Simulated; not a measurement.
# CH9GeP: results and run times by method

CH9GeP has 12 atoms, and is taken here as neutral and with spin multiplicity 1. A geometry optimisation at the B3LYP/def2-SVP level (109 basis functions) finished in 23 s, on 4 threads of an Arm Neoverse V2.

Neighbour distances at the start: Ge–C 1.97 Å, Ge–H 1.54 to 1.56 Å, P–H 1.42 Å, C–H 1.10 Å. No bond of normal length joins CH6Ge and PH3, which come within 2.02 Å. Geometry optimisation, run with an electronic-structure code. Settings: def2-SVP (109 functions). B3LYP took 23 s on 4 threads of an Arm Neoverse V2. Result: energy −2461.52351 hartree, dipole 0.93 D.

Neighbour distances at the start: Ge–C 1.95 Å, Ge–H 1.54 to 1.55 Å, P–H 1.42 to 1.44 Å, C–H 1.10 Å. No bond of normal length joins CH6Ge and PH3, which come within 1.87 Å. Geometry optimisation, computed with an electronic-structure code. Settings: def2-SVP (109 functions). PBE0-D4 took 13 s on 4 threads of an Arm Neoverse V2. Result: energy −2461.00351 hartree, dipole 1.19 D.

The B3LYP run was launched with `dft run input.yaml --threads 4 --pin off --max-ram 5120MiB --backend cpu --events-out ev --progress --plain --runs-dir out`.

Each time is the wall time of a single run on a shared host, where other jobs can slow it. The times of the program are those of a development build of December 2026. Unless noted, its times include a search for a lower state from other starts. The results hold for the settings shown, and need not be converged.
